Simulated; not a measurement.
Timings for Ga32As33: PBEsol and HSE06

The system is a supercell of composition Ga32As33. A run at the HSE06 level (65 atoms, 1×1×1 shifted k mesh) needed 2.3 min, on one NVIDIA GB300 GPU and 8 threads of an Arm Neoverse V2. Every run below took under five minutes.

Cell: 65 atoms, edges of 11.320 Å, angles of 90°, 22.32 Å³ per atom. Single point with forces, populations and analysis of states, run with an electronic-structure code. Settings: plane waves to 420 eV with PAW; a 1×1×1 shifted k mesh; spin-polarised; symmetry off. HSE06 took 2.3 min on one NVIDIA GB300 GPU and 8 threads of an Arm Neoverse V2. Result: largest force 0.314 eV/Å.

At one k point in this cell, the results of HSE06 may be off.

Starting cell: 65 atoms, edges of 11.320 Å, angles of 90°, 22.32 Å³ per atom. Its atoms' positions may differ from those above. Relaxation of the atoms, computed with an electronic-structure code. Further output: populations. Settings: plane waves to 420 eV with PAW; a 1×1×1 shifted k mesh; spin-polarised; symmetry off. PBEsol took 37 s on one NVIDIA GB300 GPU and 8 threads of an Arm Neoverse V2. Result: gap 0.31 eV, net moment 1.00 μB.

The HSE06 run was launched with:
    dft run in.yaml --threads 8 --pin off --max-ram 118750MiB --runs-dir r --events-out ev --progress --plain --backend cuda --devices 0,

Each time is the wall time of a single run on a shared host, where other jobs can slow it. Other jobs may have used the GPU too. The times of the program are those of a development build of December 2026. With spin, its times can include a search for a lower state. Gaps lie between the cell's highest filled and lowest empty level on the k mesh. Results belong to these settings; their convergence is not shown here.
